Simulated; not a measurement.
# CNSi at 12 levels of theory: results, times and hardware

CNSi has 3 atoms, and is taken here as neutral and with spin multiplicity 4, which need not be its ground state. A run at the CCSDT(Q)/cc-pVTZ level (94 basis functions) needed 67 s, on one NVIDIA H100 GPU and 2 threads of an AMD EPYC 7R13 (Zen 3). Every run below took under five minutes.

Neighbour distances: Si–C 1.84 Å, C–N 1.16 Å. Single points, run with an electronic-structure code.

| Method | Basis | Energy (hartree) | Correlation energy (hartree) | Dipole (D) | Wall time | Hardware | Notes |
| --- | --- | --- | --- | --- | --- | --- | --- |
| PBE | cc-pVTZ (94 functions) | −381.95791 | – | – | 4.1 s | 1 × NVIDIA H100 + 2 threads, AMD EPYC 7R13 (Zen 3) | unrestricted |
| revPBE | cc-pVTZ (94 functions) | −382.13615 | – | – | 6.0 s | 1 × NVIDIA H100 + 2 threads, AMD EPYC 7R13 (Zen 3) | unrestricted |
| r²SCAN | cc-pVTZ (94 functions) | −382.14022 | – | 3.77 | 2.4 s | 1 × NVIDIA H100 + 2 threads, AMD EPYC 7R13 (Zen 3) | unrestricted; also forces |
| HF | cc-pVTZ (94 functions) | −381.16958 | – | – | 2.0 s | 1 thread, AMD EPYC 7R13 (Zen 3) | unrestricted |
| B3LYP | cc-pVTZ (94 functions) | −382.22292 | – | – | 1.7 s | 1 × NVIDIA H100 + 2 threads, AMD EPYC 7R13 (Zen 3) | unrestricted |
| HSE06 | cc-pVDZ (46 functions) | −381.93333 | – | – | 1.7 s | 1 thread, Arm Neoverse V1 | unrestricted |
| PBE0 | cc-pVTZ (94 functions) | −381.97792 | – | 3.75 | 1.6 s | 1 × NVIDIA H100 + 2 threads, AMD EPYC 7R13 (Zen 3) | unrestricted; also forces |
| B2PLYP | cc-pVTZ (94 functions) | −382.01891 | – | – | 10 s | 1 × NVIDIA H100 + 2 threads, AMD EPYC 7R13 (Zen 3) | 7 frozen orbitals; unrestricted |
| MP2 | 6-31G* (49 functions) | −381.42457 | −0.31585 | – | 1.2 s | 1 thread, Arm Neoverse V1 | 7 frozen orbitals; restricted open-shell; density fitting; also forces |
| RPA@PBE | cc-pVTZ (94 functions) | −381.76474 | −0.65027 | – | 12 s | 1 × NVIDIA H100 + 2 threads, AMD EPYC 7R13 (Zen 3) | 7 frozen orbitals; unrestricted |
| CCSD(T) | def2-TZVPP (104 functions) | −381.57858 | −0.40948 | – | 24 s | 1 × NVIDIA H100 + 2 threads, AMD EPYC 7R13 (Zen 3) | 7 frozen orbitals; unrestricted |
| CCSD(T) | def2-QZVPP (184 functions) | −381.61358 | −0.43278 | – | 38 s | 4 threads, Arm Neoverse V2 | 7 frozen orbitals; unrestricted |
| CCSDT(Q) | cc-pVTZ (94 functions) | −381.58355 | −0.41395 | – | 67 s | 1 × NVIDIA H100 + 2 threads, AMD EPYC 7R13 (Zen 3) | 7 frozen orbitals; unrestricted |

No ratio to PBE/cc-pVTZ is drawn for the higher levels, because of different hardware or settings or searches for a lower state. The T1 diagnostic reaches 0.049, so coupled cluster is less dependable here than usual.

The CCSDT(Q)/cc-pVTZ run was launched with `dft run in.yaml --threads 2 --pin off --events-out ev --progress --plain --max-ram 16896MiB --backend cuda --devices 0, --max-vram 18GiB`.

Each time is the wall time of a single run on a shared host, where other jobs can slow it. Other jobs may have used the GPU too. The times of the program are those of a development build of December 2026. Unless noted, its times include a search for a lower state from other starts. The results hold for the settings shown, and need not be converged.
